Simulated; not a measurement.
How long does CCSD(T) take for C2H4GeN?

C2H4GeN (SMILES [CH3][GeH][C]#N) has 8 atoms, and is taken here as neutral and with spin multiplicity 2. A run at the CCSD(T)/def2-TZVPP level (197 basis functions) needed 3.2 min, on 4 threads of an AMD EPYC 7B13 (Zen 3). Every run below took under five minutes.

Neighbour distances: Ge–C 1.92 to 1.95 Å, C–N 1.15 Å, Ge–H 1.54 Å, C–H 1.09 Å. Single points, computed with an electronic-structure code. Settings: unrestricted. Hardware for each run: 4 threads of an AMD EPYC 7B13 (Zen 3).

Method      Basis                       Energy (hartree)  Correlation energy (hartree)  Dipole (D)  Wall time  Notes
BLYP-D4     def2-TZVPP (197 functions)  −2210.40034       –                             –           2.1 s
revPBE-D4   def2-TZVPP (197 functions)  −2210.19791       –                             –           2.1 s
B97M-V      def2-TZVPP (197 functions)  −2209.97907       –                             –           7.5 s
r²SCAN-D4   def2-TZVPP (197 functions)  −2210.29066       –                             4.36        4.5 s      also forces
HSE06-D4    def2-TZVPP (197 functions)  −2209.94891       –                             –           4.0 s
PBE0-D4     def2-TZVPP (197 functions)  −2209.95588       –                             –           3.5 s
r²SCAN0-D4  def2-TZVPP (197 functions)  −2210.25302       –                             –           6.0 s
PBE-QIDH    def2-TZVPP (197 functions)  −2209.60351       –                             –           6.0 s      12 frozen orbitals
MP2         cc-pVTZ-DK (189 functions)  −2230.37271       −0.69029                      –           4.1 s      12 frozen orbitals
RPA@PBE     def2-TZVPP (197 functions)  −2209.03953       −1.19099                      –           4.6 s      12 frozen orbitals
CCSD(T)     def2-TZVPP (197 functions)  −2208.70516       −0.79884                      –           3.2 min    12 frozen orbitals

No ratio to BLYP-D4/def2-TZVPP is drawn for the higher levels, because of different settings or searches for a lower state.

The CCSD(T)/def2-TZVPP run was launched with:
    dft run in.yaml --threads 4 --pin off --events-out ev --progress --plain --max-ram 10444MiB

Each time is the wall time of a single run on a host shared with other jobs, which makes it rough. The times of the program are those of a development build of December 2026. Unless noted, its times include a search for a lower state from other starts. Results belong to these settings; their convergence is not shown here.
